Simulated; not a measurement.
# Ga3H7O8: results and run times by method

Ga3H7O8 has 18 atoms, and is taken here with a charge of +1 and with spin multiplicity 2. A run at the PBE0-D4/def2-SVP level (243 basis functions) took 33 s, on 4 threads of an Arm Neoverse V1. Every run below took under a minute.

Neighbour distances: Ga–Ga 2.86 to 2.89 Å, Ga–O 1.79 to 2.04 Å, O–H 0.97 to 0.99 Å. Single points, computed with an electronic-structure code. Settings: def2-SVP (243 functions); unrestricted; no search from other starts. Each run used 4 threads of an Arm Neoverse V1.
- PBE-D4 (started from an earlier run): 14 s; energy −6377.92071 hartree
- PBE0-D4: 33 s; energy −6377.99428 hartree
- r²SCANh-D4 (started from an earlier run): 45 s; energy −6379.00958 hartree

No ratio to PBE-D4 is drawn for PBE0-D4 or r²SCANh-D4, because of different settings or a start from an earlier run.

The PBE0-D4 run was launched with `dft run in.yaml --threads 4 --pin off --events-out ev --progress --plain --max-ram 6963MiB`.

Each time is the wall time of a single run on a shared host, where other jobs can slow it. The times of the program are those of a development build of December 2026. Results belong to these settings; their convergence is not shown here.
